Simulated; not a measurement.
# CH3BrNO at 11 levels of theory: results, times and hardware

CH3BrNO (SMILES NC=O.[Br-]) has 7 atoms, and is taken here with a charge of −1 and with spin multiplicity 1. A run at the CCSD(T)/def2-TZVPPD level (222 basis functions) finished in 2.2 min, on 4 threads of an Arm Neoverse V1. Every run below took under five minutes.

Neighbour distances: C–O 1.22 Å, C–N 1.33 Å, N–H 1.01 to 1.03 Å, C–H 1.11 Å. No bond of normal length joins Br and CH3NO, which come within 2.26 Å. Single points, computed with an electronic-structure code. Each run used 4 threads of an Arm Neoverse V1.

| Method | Basis | Energy (hartree) | Correlation energy (hartree) | HOMO–LUMO gap (eV) | Wall time | Notes |
| --- | --- | --- | --- | --- | --- | --- |
| BLYP-D4 | def2-TZVPPD (222 functions) | −2744.23592 | – | – | 1.9 s |  |
| PBE-D4 | def2-TZVPPD (222 functions) | −2743.66639 | – | – | 1.6 s |  |
| B97M-V | def2-TZVPPD (222 functions) | −2743.74211 | – | – | 7.5 s |  |
| r²SCAN-D4 | def2-TZVPPD (222 functions) | −2744.13551 | – | – | 3.5 s |  |
| HF | STO-3G (36 functions) | −2711.25565 | – | – | 0.10 s |  |
| B3LYP-D4 | def2-TZVPPD (222 functions) | −2744.28293 | – | – | 2.3 s |  |
| HSE06-D4 | def2-TZVPPD (222 functions) | −2743.75030 | – | – | 2.4 s |  |
| PBE0-D4 | def2-TZVPPD (222 functions) | −2743.75448 | – | 5.73 | 2.5 s |  |
| B2PLYP | def2-TZVPPD (222 functions) | −2743.73437 | – | – | 4.6 s | 12 frozen orbitals |
| MP2 | def2-QZVPPD (389 functions) | −2742.83660 | −1.25904 | – | 14 s | 12 frozen orbitals |
| CCSD(T) | def2-TZVPPD (222 functions) | −2742.47085 | −0.94889 | – | 2.2 min | 12 frozen orbitals |

At the same numerical settings on the same kind of machine, PBE0-D4/def2-TZVPPD took about 1.5 times as long as PBE-D4/def2-TZVPPD, B2PLYP/def2-TZVPPD about 2.8 times and CCSD(T)/def2-TZVPPD about 80 times. No ratio to PBE-D4/def2-TZVPPD is drawn for MP2/def2-QZVPPD, since the runs differ in settings.

The CCSD(T)/def2-TZVPPD run was launched with `dft run in.yaml --threads 4 --pin off --events-out ev --progress --plain --max-ram 9574MiB`.

Times are wall-clock times, each measured once on a shared host, where other jobs can slow it. The times of the program are those of a development build of December 2026. Unless noted, its times include a search for a lower state from other starts. Results belong to these settings; their convergence is not shown here.
